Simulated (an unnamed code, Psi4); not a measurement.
# CrCl2: results and run times by method

CrCl2 has 3 atoms, and is taken here as neutral and with spin multiplicity 5, which need not be its ground state. A run at the CCSD(T)/def2-TZVPD level (140 basis functions) took 15 s in the unnamed code, on 2 threads of an Intel Xeon 6975P-C (Granite Rapids), building on an earlier run.

Neighbour distances: Cr–Cl 2.17 Å. Single points, run with the unnamed code. Settings: unrestricted; no search from other starts; started from an earlier run. Each run used 2 threads of an Intel Xeon 6975P-C (Granite Rapids).

| Method | Basis | Energy (hartree) | Correlation energy (hartree) | Wall time | Notes |
| --- | --- | --- | --- | --- | --- |
| BLYP-D4 | def2-TZVP (119 functions) | −1965.04878 | – | 6.0 s |  |
| PBE-D4 | def2-TZVP (119 functions) | −1964.40185 | – | 6.0 s |  |
| B97M-V | def2-TZVP (119 functions) | −1964.51935 | – | 25 s |  |
| r²SCAN-D4 | def2-TZVP (119 functions) | −1964.92629 | – | 15 s | also forces |
| HF | def2-TZVP (119 functions) | −1962.49933 | – | 3.3 s |  |
| B3LYP-D4 | def2-TZVP (119 functions) | −1965.06034 | – | 10 s |  |
| HSE06-D4 | def2-TZVP (119 functions) | −1964.47092 | – | 12 s |  |
| ωB97M-V | def2-TZVP (119 functions) | −1964.88871 | – | 83 s |  |
| B2PLYP | def2-TZVP (119 functions) | −1964.54013 | – | 13 s | 15 frozen orbitals |
| MP2 | def2-TZVP (119 functions) | −1963.18887 | −0.68954 | 2.9 s | 15 frozen orbitals |
| RPA@PBE | def2-TZVP (119 functions) | −1963.56329 | −1.17461 | 8.0 s | 15 frozen orbitals |
| CCSD(T) | def2-TZVPD (140 functions) | −1963.26416 | −0.76324 | 15 s | 15 frozen orbitals |

No ratio to PBE-D4/def2-TZVP is drawn for the higher levels, because of different settings or a start from an earlier run.

Another geometry was used too. Neighbour distances: Cr–Cl 2.08 Å. Single points, run with Psi4 1.11. Settings: unrestricted. Hardware for each run: 1 thread of an Intel Xeon 6975P-C (Granite Rapids).

| Method | Basis | Energy (hartree) | Correlation energy (hartree) | Notes |
| --- | --- | --- | --- | --- |
| B3LYP | def2-SVP (67 functions) | −1964.57438 | – | also forces |
| MP2 | def2-SVPD (88 functions) | −1969.94693 | −0.35313 | 19 frozen orbitals; DKH3; density fitting; density fitting for correlation |
| CCSD | def2-SVPD (88 functions) | −1962.57679 | −0.53952 | 15 frozen orbitals |

No ratio to B3LYP/def2-SVP is drawn for MP2/def2-SVPD or CCSD/def2-SVPD, since the runs differ in settings.

The CCSD(T)/def2-TZVPD run was launched with `dft run in.yaml --threads 2 --pin off --events-out ev --progress --plain --max-ram 4352MiB`.

Times are wall-clock times, each measured once on a host shared with other jobs, which makes it rough. The unnamed code was a development build of December 2026, and later builds may differ in speed. The results hold for the settings shown, and need not be converged.
